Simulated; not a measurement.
# Timings for C5H9O2S: HF and r²SCAN

C5H9O2S (SMILES C=CC(C)=[O+][S+](C)[O-]) has 17 atoms, and is taken here with a charge of +1 and with spin multiplicity 1. A run at the r²SCAN-D4/def2-SVP level (161 basis functions) finished in 3.3 s, on 2 threads of an Intel Xeon at 2.7 GHz. Every run below took under ten seconds.

Neighbour distances include: S–O 1.43 to 1.87 Å, C–S 1.82 Å, C–O 1.27 Å, C–C 1.34 to 1.47 Å. Single points, run with an electronic-structure code. Each one ran with 2 threads of an Intel Xeon at 2.7 GHz.

| Method | Basis | Energy (hartree) | Wall time | Notes |
| --- | --- | --- | --- | --- |
| r²SCAN-D4 | def2-SVP (161 functions) | −743.64055 | 3.3 s | no search from other starts |
| HF | STO-3G (53 functions) | −732.74367 | 0.51 s |  |

No cost ratio is given, since the runs differ in settings.

The r²SCAN-D4/def2-SVP run was launched with `dft run input.yaml --threads 2 --pin off --max-ram 5220MiB --events-out events.jsonl --progress --plain --runs-dir runs`.

Times are wall-clock times, each measured once on a shared host, where other jobs can slow it. The times of the program are those of a development build of December 2026. Unless noted, its times include a search for a lower state from other starts. Results belong to these settings; their convergence is not shown here.
